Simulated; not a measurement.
# What HF and r²SCAN cost for CHBBrCl

CHBBrCl (SMILES ClB[C]Br) has 5 atoms, and is taken here as neutral and with spin multiplicity 1. A run at the r²SCAN-D4/def2-SVP level (83 basis functions) needed 2.5 s, on 1 thread of an Arm Neoverse V1. Every run below took under ten seconds.

Neighbour distances: C–Br 1.79 Å, B–Cl 1.72 Å, B–C 1.39 Å, B–H 1.19 Å. Single points, run with an electronic-structure code. Each run used 1 thread of an Arm Neoverse V1.

| Method | Basis | Energy (hartree) | Wall time | Notes |
| --- | --- | --- | --- | --- |
| r²SCAN-D4 | def2-SVP (83 functions) | −3097.24681 | 2.5 s | no search from other starts |
| HF | STO-3G (38 functions) | −3061.51438 | 0.24 s |  |

No ratio is drawn from the two times, since the runs differ in settings.

The r²SCAN-D4/def2-SVP run was launched with `dft run input.yaml --threads 1 --pin off --max-ram 2610MiB --events-out events.jsonl --progress --plain --runs-dir runs`.

Times are wall-clock times, each measured once on a host shared with other jobs, which makes it rough. The program was a development build of December 2026, and later builds may differ in speed. Unless noted, its times include a search for a lower state from other starts. The results hold for the settings shown, and need not be converged.
